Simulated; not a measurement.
# How long does PBE0 take for CrO3?

CrO3 has 4 atoms, and is taken here with a charge of −1 and with spin multiplicity 2. A run at the PBE0-D4/def2-TZVPD level (168 basis functions) took 7.0 s, on 4 threads of an Intel Xeon Platinum 8488C (Sapphire Rapids), building on an earlier run. Every run below took under ten seconds.

Neighbour distances: Cr–O 1.62 to 1.84 Å, O–O 1.47 Å. Single points, run with an electronic-structure code. Settings: def2-TZVPD (168 functions); unrestricted; no search from other starts; started from an earlier run. Hardware for each run: 4 threads of an Intel Xeon Platinum 8488C (Sapphire Rapids).

| Method | Energy (hartree) | Wall time | Notes |
| --- | --- | --- | --- |
| LDA | −1266.45061 | 1.8 s |  |
| PBE-D4 | −1269.82650 | 4.2 s | also forces |
| r²SCAN-D4 | −1270.12714 | 8.0 s |  |
| HF | −1267.84751 | 8.5 s |  |
| PBE0-D4 | −1269.77264 | 7.0 s |  |

No ratio to PBE-D4 is drawn for r²SCAN-D4 or PBE0-D4, since the runs differ in settings. The highest filled level lies above zero in at least one run, where the extra charge is then held only by the finite basis. ⟨S²⟩ of the unrestricted determinant reaches 1.79, against 0.75 for a pure spin state.

The PBE0-D4 run was launched with `dft run in.yaml --threads 4 --pin off --events-out ev --progress --plain --max-ram 3916MiB`.

Times are wall-clock times, each measured once on a shared host, where other jobs can slow it. The times of the program are those of a development build of December 2026. Results belong to these settings; their convergence is not shown here.
